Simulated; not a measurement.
# Li3H at 10 levels of theory: results, times and hardware

Li3H has 4 atoms, and is taken here with a charge of −1 and with spin multiplicity 4, which need not be its ground state. A run at the CCSD(T)/def2-TZVPPD level (83 basis functions) needed 2.0 s, on 4 threads of an Arm Neoverse V1, building on an earlier run.

Neighbour distances: Li–Li 2.99 to 3.01 Å, Li–H 1.77 Å. Single points, computed with an electronic-structure code. Settings: unrestricted; no search from other starts. Hardware for each run: 4 threads of an Arm Neoverse V1.

| Method | Basis | Energy (hartree) | Correlation energy (hartree) | Wall time | Notes |
| --- | --- | --- | --- | --- | --- |
| PBE-D4 | def2-TZVPD (60 functions) | −23.07122 | – | 0.50 s | started from an earlier run |
| revPBE-D4 | def2-TZVPD (60 functions) | −23.15509 | – | 0.55 s | started from an earlier run |
| r²SCAN-D4 | def2-TZVPD (60 functions) | −23.12344 | – | 1.1 s | started from an earlier run |
| HF | STO-3G (16 functions) | −22.50048 | – | 0.05 s |  |
| CAM-B3LYP-D4 | def2-TZVPD (60 functions) | −23.09730 | – | 0.60 s | started from an earlier run |
| LC-ωPBE | def2-TZVPD (60 functions) | −23.09865 | – | 1.1 s | started from an earlier run |
| r²SCAN0-D4 | def2-TZVPD (60 functions) | −23.12116 | – | 1.1 s | started from an earlier run |
| MP2 | def2-TZVPD (60 functions) | −23.05162 | −0.12400 | 0.15 s | no frozen orbitals; started from an earlier run |
| RPA@PBE | def2-TZVPD (60 functions) | −23.22650 | −0.31220 | 0.60 s | no frozen orbitals; started from an earlier run |
| CCSD(T) | def2-TZVPPD (83 functions) | −23.08598 | −0.15772 | 2.0 s | no frozen orbitals; started from an earlier run |

No ratio to PBE-D4/def2-TZVPD is drawn for the higher levels, because of different settings or a start from an earlier run. The highest filled level lies above zero in at least one run, where the extra charge is then held only by the finite basis.

The CCSD(T)/def2-TZVPPD run was launched with `dft run in.yaml --threads 4 --pin off --events-out ev --progress --plain --max-ram 3916MiB`.

Each time is the wall time of a single run on a shared host, where other jobs can slow it. The program was a development build of December 2026, and later builds may differ in speed. Results belong to these settings; their convergence is not shown here.
